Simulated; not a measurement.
# How long does HSE06 take for PbNHO4?

The system is a crystal of composition PbNHO4. A run at the HSE06 level (14 atoms, 4×4×4 k mesh) finished in 15 min, on 5 threads of an Intel Xeon Platinum 8375C (Ice Lake).

Cell: 14 atoms, space group P2_1, edges of 6.435, 4.111 and 8.338 Å, angles of 90°, 112.1° and 90°, 14.59 Å³ per atom. Single points, run with an electronic-structure code. Settings: no spin polarisation.

| Method | Basis | k mesh | Gap (eV) | Pressure (GPa) | Largest force (eV/Å) | Wall time | Hardware | Notes |
| --- | --- | --- | --- | --- | --- | --- | --- | --- |
| PBE | PAW, 420 eV | 4×6×4 | 3.30 | – | – | 48 s | 5 threads, Intel Xeon Platinum 8375C (Ice Lake) | started from an earlier run; also bands on a path |
| r²SCAN | PAW, 500 eV | 4×6×4 | 3.68 | −3.3 | 0.663 | 26 s | 3 threads, Intel Xeon Platinum 8375C (Ice Lake) | also forces and stress |
| HSE06 | PAW, 420 eV | 4×4×4 | 4.76 | −4.3 | 1.521 | 15 min | 5 threads, Intel Xeon Platinum 8375C (Ice Lake) | also forces, stress, bands on a path, DOS, populations and fields on a grid |

No ratio to PBE is drawn for r²SCAN or HSE06, since the runs differ in hardware or settings. The forces show that the atoms are well away from equilibrium.

The HSE06 run was launched with `dft run input.yaml --threads 5 --pin off --max-ram 17920MiB --backend cpu --events-out ev --progress --plain --runs-dir out`.

Times are wall-clock times, each measured once on a host shared with other jobs, which makes it rough. The program was a development build of December 2026, and later builds may differ in speed. Gaps are read on the k mesh, which can miss the band edges. The results hold for the settings shown, and need not be converged.
